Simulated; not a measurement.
# The cost of calculations on Fe3Zn

The system is a crystal of composition Fe3Zn. A relaxation of cell and atoms at the r²SCAN level (4 atoms, 12×12×12 k mesh) needed 4.6 min, on 1 thread of an Arm Neoverse V1.

Starting cell: 4 atoms, space group Pm-3m, edges of 3.635 Å, angles of 90°, 12.00 Å³ per atom. Relaxation of cell and atoms, computed with an electronic-structure code. Further output: populations. Settings: plane waves to 500 eV with PAW; a 12×12×12 k mesh; spin-polarised. r²SCAN took 4.6 min on 1 thread of an Arm Neoverse V1. Result: relaxed volume 12.09 Å³/atom, no gap, net moment 7.78 μB.

Starting cell: 4 atoms, space group Pm-3m, edges of 4.571 Å, angles of 90°, 23.88 Å³ per atom. Relaxation of cell and atoms, run with an electronic-structure code. Further output: populations. Settings: plane waves to 420 eV with PAW; a 10×10×10 k mesh; spin-polarised. PBE took 70 s on 1 thread of an Intel Xeon 6975P-C (Granite Rapids). Result: relaxed volume 23.77 Å³/atom, no gap, net moment 9.15 μB.

The r²SCAN run was launched with `dft run input.yaml --threads 1 --pin off --max-ram 2560MiB --backend cpu --events-out ev --progress --plain --runs-dir out`.

Times are wall-clock times, each measured once on a shared host, where other jobs can slow it. The program was a development build of December 2026, and later builds may differ in speed. With spin, its times can include a search for a lower state. Some runs may not have reached the lowest state. The results hold for the settings shown, and need not be converged.
